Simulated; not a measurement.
# What PBE and CCSD(T) cost for CH6BClSi2

CH6BClSi2 has 11 atoms, and is taken here as neutral and with spin multiplicity 1. A run at the CCSD(T)/def2-TZVPP level (272 basis functions) took 2.4 min, on 4 threads of an Arm Neoverse V2.

Neighbour distances include: Si–Cl 2.06 Å, Si–Si 2.35 Å, Si–C 1.92 Å, B–Si 2.01 to 2.38 Å. Single points, run with an electronic-structure code. Each run used 4 threads of an Arm Neoverse V2.

| Method | Basis | Energy (hartree) | Correlation energy (hartree) | HOMO–LUMO gap (eV) | Dipole (D) | Wall time | Notes |
| --- | --- | --- | --- | --- | --- | --- | --- |
| PBE-D4 | def2-TZVPP (272 functions) | −1105.24283 | – | 3.23 | 1.51 | 3.3 s | also forces |
| r²SCAN-D4 | def2-TZVPP (272 functions) | −1105.69984 | – | 3.69 | 1.58 | 6.5 s | also forces |
| PBE0-D4 | def2-TZVPP (272 functions) | −1105.35170 | – | 5.14 | – | 3.7 s |  |
| ωB97M-V | def2-TZVPP (272 functions) | −1105.71432 | – | 9.04 | 1.57 | 15 s | also forces |
| ωB97X-V | def2-TZVPP (272 functions) | −1105.64588 | – | 9.46 | – | 9.5 s |  |
| B2PLYP | def2-TZVPP (272 functions) | −1105.37763 | – | – | – | 6.5 s | 17 frozen orbitals |
| MP2 | def2-QZVPP (504 functions) | −1104.26404 | −0.75576 | – | – | 25 s | 17 frozen orbitals |
| CCSD(T) | def2-TZVPP (272 functions) | −1104.27501 | −0.79985 | – | – | 2.4 min | 17 frozen orbitals |

At the same numerical settings on the same kind of machine, r²SCAN-D4/def2-TZVPP took about 2.0 times as long as PBE-D4/def2-TZVPP, and ωB97M-V/def2-TZVPP about 4.4 times. No ratio to PBE-D4/def2-TZVPP is drawn for the other higher levels, since the runs differ in settings.

The CCSD(T)/def2-TZVPP run was launched with `dft run in.yaml --threads 4 --pin off --events-out ev --progress --plain --max-ram 10444MiB`.

Times are wall-clock times, each measured once on a shared host, where other jobs can slow it. The times of the program are those of a development build of December 2026. Unless noted, its times include a search for a lower state from other starts. The results hold for the settings shown, and need not be converged.
